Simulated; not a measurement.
What r²SCAN and MP2 cost for SiN2H2ClF

SiN2H2ClF (SMILES F[Si]1(Cl)NN1) has 7 atoms, and is taken here as neutral and with spin multiplicity 1. A run at the MP2/def2-TZVPP level (205 basis functions) finished in 17 s, on 1 thread of an Intel Xeon at 2.5 GHz (Skylake/Cascade Lake). Every run below took under a minute.

Neighbour distances include: Si–Cl 2.02 Å, Si–F 1.61 Å, Si–N 1.70 Å, N–N 1.60 Å. Single points, computed with an electronic-structure code. Each run used 1 thread of an Intel Xeon at 2.5 GHz (Skylake/Cascade Lake).

Method   Basis                       Energy (hartree)  Correlation energy (hartree)  HOMO–LUMO gap (eV)  Dipole (D)  Wall time  Notes
PBE0     def2-TZVPD (221 functions)  −959.94386        –                             7.05                0.52        28 s       also forces
MP2      def2-TZVPP (205 functions)  −959.08213        −0.96311                      –                   –           17 s       13 frozen orbitals
CCSD(T)  def2-SVP (88 functions)     −958.36441        −0.78925                      –                   –           14 s       13 frozen orbitals

No ratio to PBE0/def2-TZVPD is drawn for MP2/def2-TZVPP or CCSD(T)/def2-SVP, since the runs differ in settings.

Another geometry was used too. Neighbour distances include: Si–Cl 1.97 Å, Si–F 1.60 Å, Si–N 1.72 Å, N–N 1.52 Å. Single point, computed with an electronic-structure code. Settings: def2-SVP (88 functions); no search from other starts. r²SCAN-D4 took 4.5 s on 1 thread of an Intel Xeon at 2.5 GHz (Skylake/Cascade Lake). Result: energy −959.74116 hartree, HOMO–LUMO gap 4.91 eV.

The MP2/def2-TZVPP run was launched with:
    dft run input.yaml --threads 1 --pin off --max-ram 2610MiB --events-out events.jsonl --progress --plain --runs-dir runs

Times are wall-clock times, each measured once on a host shared with other jobs, which makes it rough. The times of the program are those of a development build of December 2026. Unless noted, its times include a search for a lower state from other starts. The results hold for the settings shown, and need not be converged.
